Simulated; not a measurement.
Timings for Cd2Te: PBE, CCSD(T) and more

Cd2Te has 3 atoms, and is taken here with a charge of +1 and with spin multiplicity 2. A run at the CCSD(T)/def2-SVP level (88 basis functions) needed 20 s, on 4 threads of an Arm Neoverse V2, building on an earlier run. Every run below took under a minute.

Neighbour distances: Cd–Te 2.76 Å. Single points, computed with an electronic-structure code. Settings: unrestricted; no search from other starts. Each run used 4 threads of an Arm Neoverse V2.

Method     Basis                      Energy (hartree)  Correlation energy (hartree)  Wall time  Notes
BLYP-D4    def2-TZVP (130 functions)  −603.23534        –                             2.1 s      core potential; started from an earlier run
PBE-D4     def2-TZVP (130 functions)  −603.35350        –                             1.9 s      core potential; started from an earlier run
r²SCAN-D4  def2-TZVP (130 functions)  −603.55740        –                             4.8 s      core potential; started from an earlier run
HF         STO-3G (81 functions)      −17370.24522      –                             3.8 s
LC-ωPBE    def2-TZVP (130 functions)  −603.37587        –                             13 s       core potential; started from an earlier run
PBE0-D4    def2-TZVP (130 functions)  −603.34338        –                             3.4 s      core potential; started from an earlier run
ωB97X-V    def2-TZVP (130 functions)  −603.24462        –                             13 s       core potential; started from an earlier run
PBE-QIDH   def2-TZVP (130 functions)  −602.92374        –                             7.0 s      4 frozen orbitals; core potential; started from an earlier run
MP2        def2-TZVP (130 functions)  −601.96244        −1.41050                      3.9 s      4 frozen orbitals; core potential; started from an earlier run
RPA@PBE    def2-TZVP (130 functions)  −602.32671        −1.83155                      4.8 s      4 frozen orbitals; core potential; started from an earlier run
CCSD(T)    def2-SVP (88 functions)    −601.28344        −0.81682                      20 s       4 frozen orbitals; core potential; started from an earlier run

No ratio to PBE-D4/def2-TZVP is drawn for the higher levels, because of different settings or a start from an earlier run. ⟨S²⟩ of the unrestricted determinant reaches 0.94, against 0.75 for a pure spin state.

The CCSD(T)/def2-SVP run was launched with:
    dft run in.yaml --threads 4 --pin off --events-out ev --progress --plain --max-ram 3916MiB

Times are wall-clock times, each measured once on a host shared with other jobs, which makes it rough. The program was a development build of December 2026, and later builds may differ in speed. The results hold for the settings shown, and need not be converged.
